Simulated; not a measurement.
# What PBE and RPA@PBE cost for Pt5In

Pt5In has 6 atoms, and is taken here with a charge of +1 and with spin multiplicity 1. A run at the RPA@PBE/def2-TZVP level (250 basis functions) took 77 s, on 4 threads of an AMD EPYC 7B13 (Zen 3), building on an earlier run. Every run below took under five minutes.

Neighbour distances: Pt–Pt 2.46 to 2.58 Å, Pt–In 2.77 to 3.21 Å. Single points, computed with an electronic-structure code. Settings: def2-TZVP (250 functions); no search from other starts; core potential; started from an earlier run. Each run used 4 threads of an AMD EPYC 7B13 (Zen 3).

| Method | Energy (hartree) | Correlation energy (hartree) | HOMO–LUMO gap (eV) | Wall time | Notes |
| --- | --- | --- | --- | --- | --- |
| BLYP-D4 | −786.72238 | – | 0.29 | 7.0 s |  |
| PBE-D4 | −787.04569 | – | 0.29 | 6.5 s | also forces |
| r²SCAN-D4 | −787.10621 | – | 0.50 | 11 s |  |
| B3LYP-D4 | −787.03559 | – | 1.83 | 12 s |  |
| PBE0-D4 | −786.70357 | – | 2.15 | 11 s |  |
| ωB97M-V | −786.17226 | – | 5.76 | 2.3 min |  |
| MP2 | −783.76858 | −2.71760 | – | 68 s | 4 frozen orbitals |
| RPA@PBE | −784.23586 | −3.35706 | – | 77 s | 4 frozen orbitals |

No ratio to PBE-D4 is drawn for the higher levels, since the runs differ in settings.

The RPA@PBE run was launched with `dft run in.yaml --threads 4 --pin off --events-out ev --progress --plain --max-ram 4787MiB`.

Each time is the wall time of a single run on a host shared with other jobs, which makes it rough. The program was a development build of December 2026, and later builds may differ in speed. Results belong to these settings; their convergence is not shown here.
